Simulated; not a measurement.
# BaNi2P2 at 3 levels of theory: results, times and hardware

The system is a crystal of composition BaNi2P2. A relaxation of cell and atoms at the r²SCAN level (5 atoms, 12×12×12 k mesh) took 2.9 min, on 2 threads of an Arm Neoverse V2. Every run below took under five minutes.

Starting cell: 5 atoms, space group I4/mmm, edges of 6.644 Å, angles of 145.8°, 145.8° and 49.2°, 18.47 Å³ per atom. Relaxations of cell and atoms, computed with an electronic-structure code. Further output: fields on a grid. Settings: a 12×12×12 k mesh; no spin polarisation.
- PBE (plane waves to 420 eV with PAW): 2.0 min on 2 threads of an Arm Neoverse V1; relaxed volume 18.54 Å³/atom, no gap
- PBEsol (plane waves to 420 eV with PAW): 3.3 min on 2 threads of an Arm Neoverse V1; relaxed volume 17.65 Å³/atom, no gap
- r²SCAN (plane waves to 500 eV with PAW): 2.9 min on 2 threads of an Arm Neoverse V2; relaxed volume 18.35 Å³/atom, no gap

No ratio to PBE is drawn for r²SCAN, since the runs differ in hardware and settings.

The r²SCAN run was launched with `dft run input.yaml --threads 2 --pin off --max-ram 5120MiB --backend cpu --events-out ev --progress --plain --runs-dir out`.

Times are wall-clock times, each measured once on a host shared with other jobs, which makes it rough. The times of the program are those of a development build of December 2026. Results belong to these settings; their convergence is not shown here.
